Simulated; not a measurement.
# The cost of calculations on SnSi2HF

SnSi2HF (SMILES F[Si]1=[Sn]=[SiH]1) has 5 atoms, and is taken here as neutral and with spin multiplicity 3, which need not be its ground state. A run at the PBE0/def2-TZVPD level (191 basis functions) needed 24 s, on 2 threads of an Intel Xeon Platinum 8259CL (Cascade Lake). Every run below took under a minute.

Neighbour distances: Sn–Si 2.55 to 2.61 Å, Si–Si 2.15 Å, Si–F 1.63 Å, Si–H 1.50 Å. Single point, computed with an electronic-structure code. Settings: def2-TZVPD (191 functions); unrestricted; core potential. PBE0 took 24 s on 2 threads of an Intel Xeon Platinum 8259CL (Cascade Lake). Result: energy −893.41455 hartree.

Another geometry was used too. Neighbour distances: Sn–Si 2.50 to 2.51 Å, Si–Si 2.25 Å, Si–F 1.65 Å, Si–H 1.47 Å. Single point, computed with an electronic-structure code. Settings: def2-SVP (81 functions); unrestricted; no search from other starts; core potential. r²SCAN-D4 took 6.0 s on 2 threads of an Intel Xeon Platinum 8259CL (Cascade Lake). Result: energy −893.39187 hartree.

The PBE0/def2-TZVPD run was launched with `dft run input.yaml --threads 2 --pin off --max-ram 4350MiB --events-out events.jsonl --progress --plain --runs-dir runs`.

Each time is the wall time of a single run on a host shared with other jobs, which makes it rough. The program was a development build of December 2026, and later builds may differ in speed. Unless noted, its times include a search for a lower state from other starts. Results belong to these settings; their convergence is not shown here.
